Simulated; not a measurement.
# How long does CCSD(T) take for CHB2S?

CHB2S has 5 atoms, and is taken here with a charge of +1 and with spin multiplicity 1. A run at the CCSD(T)/def2-TZVPP level (149 basis functions) took 12 s, on 2 threads of an Arm Neoverse V2. Every run below took under a minute.

Neighbour distances: B–S 1.87 Å, B–C 1.37 Å, B–B 1.63 Å, S–H 1.36 Å. Single points, run with an electronic-structure code. Settings: def2-TZVPP (149 functions). Each one ran with 2 threads of an Arm Neoverse V2.
- PBE-D4: 1.3 s; energy −485.86608 hartree
- r²SCAN-D4: 2.7 s; energy −486.06994 hartree
- B3LYP-D4: 1.7 s; energy −486.17746 hartree
- PBE0-D4: 1.5 s; energy −485.89669 hartree, HOMO–LUMO gap 4.34 eV
- ωB97M-V: 5.5 s; energy −486.10117 hartree
- CCSD(T) (8 frozen orbitals): 12 s; energy −485.46176 hartree, correlation energy −0.56469 hartree

At the same numerical settings on the same kind of machine, r²SCAN-D4 took about 2.1 times as long as PBE-D4, ωB97M-V about 4.2 times and CCSD(T) about 9.2 times.

The CCSD(T) run was launched with `dft run in.yaml --threads 2 --pin off --events-out ev --progress --plain --max-ram 4352MiB`.

Each time is the wall time of a single run on a host shared with other jobs, which makes it rough. The times of the program are those of a development build of December 2026. Unless noted, its times include a search for a lower state from other starts. The results hold for the settings shown, and need not be converged.
